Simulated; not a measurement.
# Timings for Al32O48Cl: PBE, HSE06 and more

The system is a supercell of composition Al32O48Cl with a charge of +1 per cell. A run at the HSE06 level (81 atoms, 1×1×1 k mesh) took 17 s, on one NVIDIA H100 GPU and 4 threads of an AMD EPYC 7R13 (Zen 3), building on an earlier run.

Cell: 81 atoms, edges of 10.361 Å, angles of 55.3°, 8.65 Å³ per atom. Single points with forces, computed with an electronic-structure code. Settings: a 1×1×1 k mesh; no spin polarisation. Hardware for each run: one NVIDIA H100 GPU and 4 threads of an AMD EPYC 7R13 (Zen 3).
- PBE (plane waves to 420 eV with PAW (an earlier set); started from an earlier run): 4.6 s; gap 4.23 eV, largest force 0.033 eV/Å
- r²SCAN (plane waves to 500 eV with PAW (an earlier set)): 5.8 s; gap 4.66 eV, largest force 0.305 eV/Å
- HSE06 (plane waves to 420 eV with PAW (an earlier set); started from an earlier run; also populations and analysis of states): 17 s; gap 5.92 eV, largest force 0.728 eV/Å

No ratio to PBE is drawn for r²SCAN or HSE06, since the runs differ in settings. From PBE to HSE06 the gap goes from 4.23 to 5.92 eV.

Times are wall-clock times, each measured once on a host shared with other jobs, which makes it rough. Other jobs may have used the GPU too. The program was a development build of December 2026, and later builds may differ in speed. Gaps lie between the cell's highest filled and lowest empty level on the k mesh. The 1×1×1 mesh is coarse, and a denser one would cost more. The results hold for the settings shown, and need not be converged.
